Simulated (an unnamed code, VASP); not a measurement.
What r²SCAN cost for HfHgBr6

The system is a crystal of composition HfHgBr6. A relaxation of cell and atoms at the r²SCAN+rVV10 level (8 atoms, 6×6×2 k mesh) took 2.4 h in VASP, with 1 MPI rank on an AMD EPYC (Zen 5).

Starting cell: 8 atoms, space group P4/mmm, edges of 4.600, 4.600 and 10.131 Å, angles of 90°, 26.79 Å³ per atom. Relaxation of cell and atoms, computed with VASP 6.6.1. Settings: plane waves to 550 eV with PAW (Br, Hf_pv, Hg); a 6×6×2 k mesh; no spin polarisation. r²SCAN+rVV10 took 2.4 h with 1 MPI rank on an AMD EPYC (Zen 5). Result: relaxed volume 26.88 Å³/atom, no gap.

The time of r²SCAN+rVV10 includes a first relaxation with PBE, which took 55 min.

Starting cell: 8 atoms, space group P4/mmm, edges of 5.147, 5.147 and 10.149 Å, angles of 90°, 33.60 Å³ per atom. Relaxation of cell and atoms, run with the unnamed code. Further output: fields on a grid. Settings: plane waves to 420 eV with PAW; a 4×4×2 k mesh; no spin polarisation; PBEsol. Result: relaxed volume 26.79 Å³/atom, no gap.

Each step of the r²SCAN+rVV10 run was launched with:
    mpirun -np 1 vasp_std > vasp.out

Each time is the wall time of a single run on a host shared with other jobs, which makes it rough. The unnamed code was a development build of December 2026. Results belong to these settings; their convergence is not shown here.
